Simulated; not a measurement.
# C5H3BrN2: results and run times by method

C5H3BrN2 (SMILES C#Cn1cc(Br)cn1) has 11 atoms, and is taken here as neutral and with spin multiplicity 1. A run at the r²SCAN-D4/def2-SVP level (145 basis functions) finished in 4.8 s, on 2 threads of an Intel Xeon at 2.5 GHz (Skylake/Cascade Lake). Every run below took under ten seconds.

Neighbour distances include: C–Br 1.88 Å, N–N 1.34 Å, C–N 1.31 to 1.36 Å, C–C 1.20 to 1.41 Å. Single points, run with an electronic-structure code. Hardware for each run: 2 threads of an Intel Xeon at 2.5 GHz (Skylake/Cascade Lake).
- r²SCAN-D4 (def2-SVP, 145 functions; no search from other starts): 4.8 s; energy −2875.16514 hartree, HOMO–LUMO gap 4.62 eV
- HF (STO-3G, 56 functions): 1.3 s; energy −2840.77697 hartree

No cost ratio is given, since the runs differ in settings.

The r²SCAN-D4/def2-SVP run was launched with `dft run input.yaml --threads 2 --pin off --max-ram 5220MiB --events-out events.jsonl --progress --plain --runs-dir runs`.

Each time is the wall time of a single run on a host shared with other jobs, which makes it rough. The program was a development build of December 2026, and later builds may differ in speed. Unless noted, its times include a search for a lower state from other starts. The results hold for the settings shown, and need not be converged.
